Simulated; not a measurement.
# What HF and r²SCAN cost for CHSi3

CHSi3 (SMILES [Si]=[Si]1C=[Si]1) has 5 atoms, and is taken here as neutral and with spin multiplicity 2. A run at the r²SCAN-D4/def2-SVP level (73 basis functions) finished in 5.1 s, on 1 thread of an Arm Neoverse V1. Every run below took under ten seconds.

Neighbour distances: Si–Si 2.22 to 2.33 Å, Si–C 1.79 to 1.87 Å, C–H 1.08 Å. Single points, computed with an electronic-structure code. Settings: unrestricted. Hardware for each run: 1 thread of an Arm Neoverse V1.
- r²SCAN-D4 (def2-SVP, 73 functions; no search from other starts): 5.1 s; energy −906.63686 hartree
- HF (STO-3G, 33 functions): 2.0 s; energy −894.56645 hartree

No cost ratio is given, since the runs differ in settings. ⟨S²⟩ of the unrestricted determinant reaches 1.00, against 0.75 for a pure spin state.

The r²SCAN-D4/def2-SVP run was launched with `dft run input.yaml --threads 1 --pin off --max-ram 2610MiB --events-out events.jsonl --progress --plain --runs-dir runs`.

Times are wall-clock times, each measured once on a shared host, where other jobs can slow it. The program was a development build of December 2026, and later builds may differ in speed. Unless noted, its times include a search for a lower state from other starts. Results belong to these settings; their convergence is not shown here.
